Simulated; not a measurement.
C2NaOTe: results and run times by method

C2NaOTe has 5 atoms, and is taken here with a charge of −1 and with spin multiplicity 3, which need not be its ground state. A run at the r²SCAN-D4/def2-SVPD level (116 basis functions) needed 5.1 s, on 2 threads of an Arm Neoverse V1.

Neighbour distances: Na–Te 3.79 Å, C–Te 2.02 Å, C–O 1.23 Å, C–C 1.24 Å. Single points, computed with an electronic-structure code. Settings: unrestricted. Each one ran with 2 threads of an Arm Neoverse V1.

Method     Basis                      Energy (hartree)  Wall time  Notes
r²SCAN-D4  def2-SVPD (116 functions)  −581.57950        5.1 s      no search from other starts; core potential
HF         STO-3G (51 functions)      −6855.28193       3.6 s

No ratio is drawn from the two times, since the runs differ in settings. ⟨S²⟩ of the unrestricted determinant reaches 2.28, against 2.00 for a pure spin state.

The r²SCAN-D4/def2-SVPD run was launched with:
    dft run input.yaml --threads 2 --pin off --max-ram 4350MiB --events-out events.jsonl --progress --plain --runs-dir runs

Times are wall-clock times, each measured once on a host shared with other jobs, which makes it rough. The times of the program are those of a development build of December 2026. Unless noted, its times include a search for a lower state from other starts. Results belong to these settings; their convergence is not shown here.
